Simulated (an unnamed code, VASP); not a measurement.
# The cost of calculations on In3BAs4

The system is a crystal of composition In3BAs4. A run at the HSE06 level (8 atoms, 4×4×4 k mesh) finished in 3.4 min in the unnamed code, on 4 threads of an Arm Neoverse V1.

Cell: 8 atoms, space group P-43m, edges of 5.779 Å, angles of 90°, 24.12 Å³ per atom. Single points with forces, stress and bands on a path, run with the unnamed code. Settings: a 4×4×4 k mesh; no spin polarisation. Hardware for each run: 4 threads of an Arm Neoverse V1.

| Method | Basis | Gap (eV) | Pressure (GPa) | Largest force (eV/Å) | Wall time | Notes |
| --- | --- | --- | --- | --- | --- | --- |
| PBE | PAW, 420 eV | none | 2.0 | 0.162 | 15 s |  |
| r²SCAN | PAW, 500 eV | 0.33 | 0.0 | 0.002 | 9.8 s | also fields on a grid |
| HSE06 | PAW, 420 eV | 0.67 | −0.3 | 0.023 | 3.4 min |  |

No ratio to PBE is drawn for r²SCAN or HSE06, since the runs differ in settings. HSE06 gives a gap of 0.67 eV where PBE gives none.

Starting cell: 8 atoms, space group P-43m, edges of 5.841 Å, angles of 90°, 24.91 Å³ per atom. Relaxation of cell and atoms, computed with VASP 6.6.1. Settings: plane waves to 600 eV with PAW (As, B, In_d); a 4×4×4 k mesh; no spin polarisation; r²SCAN. Result: relaxed volume 24.14 Å³/atom, gap 0.33 eV.

The HSE06 run was launched with `dft run input.yaml --threads 4 --pin off --max-ram 6451MiB --backend cpu --events-out ev --progress --plain --runs-dir out`.

Each time is the wall time of a single run on a host shared with other jobs, which makes it rough. The times of the unnamed code are those of a development build of December 2026. Gaps are read on the k mesh, which can miss the band edges. The results hold for the settings shown, and need not be converged.
